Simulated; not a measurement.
# Ga2SiH5F at 2 levels of theory: results, times and hardware

Ga2SiH5F has 9 atoms, and is taken here as neutral and with spin multiplicity 1. A run at the r²SCAN-D4/def2-SVP level (121 basis functions) finished in 1.3 s, on 2 threads of an Intel Xeon 6975P-C (Granite Rapids). Every run below took under ten seconds.

Neighbour distances: Ga–F 2.18 Å, Si–H 1.46 to 1.47 Å. No bond of normal length joins Ga2F, SiH4 and H, which come within 2.34 Å. Single points, run with an electronic-structure code. Each one ran with 2 threads of an Intel Xeon 6975P-C (Granite Rapids).
- r²SCAN-D4 (def2-SVP, 121 functions; no search from other starts): 1.3 s; energy −4241.29349 hartree, HOMO–LUMO gap 3.15 eV
- HF (STO-3G, 55 functions): 2.0 s; energy −4188.07225 hartree

No ratio is drawn from the two times, since the runs differ in settings.

The r²SCAN-D4/def2-SVP run was launched with `dft run input.yaml --threads 2 --pin off --max-ram 4350MiB --events-out events.jsonl --progress --plain --runs-dir runs`.

Each time is the wall time of a single run on a host shared with other jobs, which makes it rough. The times of the program are those of a development build of December 2026. Unless noted, its times include a search for a lower state from other starts. Results belong to these settings; their convergence is not shown here.
